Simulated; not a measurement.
# What HF and r²SCAN cost for Ge2HOF

Ge2HOF has 5 atoms, and is taken here as neutral and with spin multiplicity 1. A run at the r²SCAN-D4/def2-SVP level (97 basis functions) finished in 0.88 s, on 2 threads of an Intel Xeon 6975P-C (Granite Rapids). Every run below took under ten seconds.

Neighbour distances: Ge–F 1.84 Å, Ge–O 1.75 to 1.77 Å, Ge–H 1.68 Å. Single points, run with an electronic-structure code. Hardware for each run: 2 threads of an Intel Xeon 6975P-C (Granite Rapids).
- r²SCAN-D4 (def2-SVP, 97 functions; no search from other starts): 0.88 s; energy −4328.97610 hartree, HOMO–LUMO gap 2.77 eV
- HF (STO-3G, 47 functions): 0.20 s; energy −4275.93092 hartree

No ratio is drawn from the two times, since the runs differ in settings.

The r²SCAN-D4/def2-SVP run was launched with `dft run input.yaml --threads 2 --pin off --max-ram 4350MiB --events-out events.jsonl --progress --plain --runs-dir runs`.

Times are wall-clock times, each measured once on a shared host, where other jobs can slow it. The times of the program are those of a development build of December 2026. Unless noted, its times include a search for a lower state from other starts. The results hold for the settings shown, and need not be converged.
